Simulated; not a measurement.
# Timings for C2H3AgClN: PBE, PBE0 and more

C2H3AgClN has 8 atoms, and is taken here with a charge of +1 and with spin multiplicity 2. A run at the PBE0-D4/def2-TZVP level (188 basis functions) took 59 s, on 4 threads of an Arm Neoverse V2, building on an earlier run.

Neighbour distances: Ag–Cl 2.28 Å, Ag–C 2.02 Å, C–N 1.16 to 1.41 Å, C–H 1.10 Å. Single points, computed with an electronic-structure code. Settings: def2-TZVP (188 functions); unrestricted; no search from other starts; core potential; started from an earlier run. Each one ran with 4 threads of an Arm Neoverse V2.

| Method | Energy (hartree) | Wall time |
| --- | --- | --- |
| PBE-D4 | −739.39547 | 31 s |
| r²SCAN-D4 | −739.67164 | 82 s |
| PBE0-D4 | −739.41167 | 59 s |

No ratio to PBE-D4 is drawn for r²SCAN-D4 or PBE0-D4, because of a start from an earlier run.

The PBE0-D4 run was launched with `dft run in.yaml --threads 4 --pin off --events-out ev --progress --plain --max-ram 3916MiB`.

Each time is the wall time of a single run on a shared host, where other jobs can slow it. The times of the program are those of a development build of December 2026. The results hold for the settings shown, and need not be converged.
